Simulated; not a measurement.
# C5H5FOS at 4 levels of theory: results, times and hardware

C5H5FOS (SMILES CC1=CC(F)OC1=S) has 13 atoms, and is taken here as neutral and with spin multiplicity 1. A run at the CCSD(T)/def2-SVP level (141 basis functions) finished in 32 s, on 4 threads of an Arm Neoverse V1.

Neighbour distances include: C–S 1.63 Å, C–F 1.37 Å, C–O 1.36 to 1.42 Å, C–C 1.34 to 1.50 Å. Single points, computed with an electronic-structure code. Each run used 4 threads of an Arm Neoverse V1.
- PBE0 (def2-SVPD, 213 functions; also forces): 6.0 s; energy −765.86985 hartree, HOMO–LUMO gap 4.28 eV, dipole 4.14 D
- MP2 (def2-TZVPP, 329 functions; 12 frozen orbitals): 11 s; energy −765.66024 hartree, correlation energy −1.44324 hartree
- CCSD(T) (def2-SVP, 141 functions; 12 frozen orbitals): 32 s; energy −764.88783 hartree, correlation energy −1.23960 hartree

No ratio to PBE0/def2-SVPD is drawn for MP2/def2-TZVPP or CCSD(T)/def2-SVP, since the runs differ in settings.

Another geometry was used too. Neighbour distances include: C–S 1.62 Å, C–F 1.37 Å, C–O 1.35 to 1.40 Å, C–C 1.34 to 1.50 Å. Single point, computed with an electronic-structure code. Settings: def2-SVP (141 functions); no search from other starts. r²SCAN-D4 took 1.8 s on 4 threads of an Arm Neoverse V1. Result: energy −766.16335 hartree.

The CCSD(T)/def2-SVP run was launched with `dft run input.yaml --threads 4 --pin off --max-ram 7830MiB --events-out events.jsonl --progress --plain --runs-dir runs`.

Each time is the wall time of a single run on a host shared with other jobs, which makes it rough. The program was a development build of December 2026, and later builds may differ in speed. Unless noted, its times include a search for a lower state from other starts. The results hold for the settings shown, and need not be converged.
